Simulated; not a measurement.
# CHBMgS at 2 levels of theory: results, times and hardware

CHBMgS (SMILES [CH+]1[B]2[S][Mg-]12) has 5 atoms, and is taken here as neutral and with spin multiplicity 3, which need not be its ground state. A run at the PBE0/def2-TZVPD level (164 basis functions) finished in 14 s, on 1 thread of an Arm Neoverse V1. Every run below took under a minute.

Neighbour distances include: Mg–S 2.86 Å, B–S 1.68 Å, Mg–C 2.23 Å, Mg–B 2.43 Å. Single point with forces, computed with an electronic-structure code. Settings: def2-TZVPD (164 functions); unrestricted. PBE0 took 14 s on 1 thread of an Arm Neoverse V1. Result: energy −661.49067 hartree, dipole 2.04 D.

Another geometry was used too. Neighbour distances include: Mg–S 2.38 Å, B–S 1.83 Å, Mg–C 2.19 Å, Mg–B 2.18 Å. Single point, run with an electronic-structure code. Settings: def2-SVP (69 functions); unrestricted; no search from other starts. r²SCAN-D4 took 4.2 s on 1 thread of an Arm Neoverse V1. Result: energy −661.43891 hartree.

The PBE0/def2-TZVPD run was launched with `dft run input.yaml --threads 1 --pin off --max-ram 2610MiB --events-out events.jsonl --progress --plain --runs-dir runs`.

Times are wall-clock times, each measured once on a host shared with other jobs, which makes it rough. The times of the program are those of a development build of December 2026. Unless noted, its times include a search for a lower state from other starts. Results belong to these settings; their convergence is not shown here.
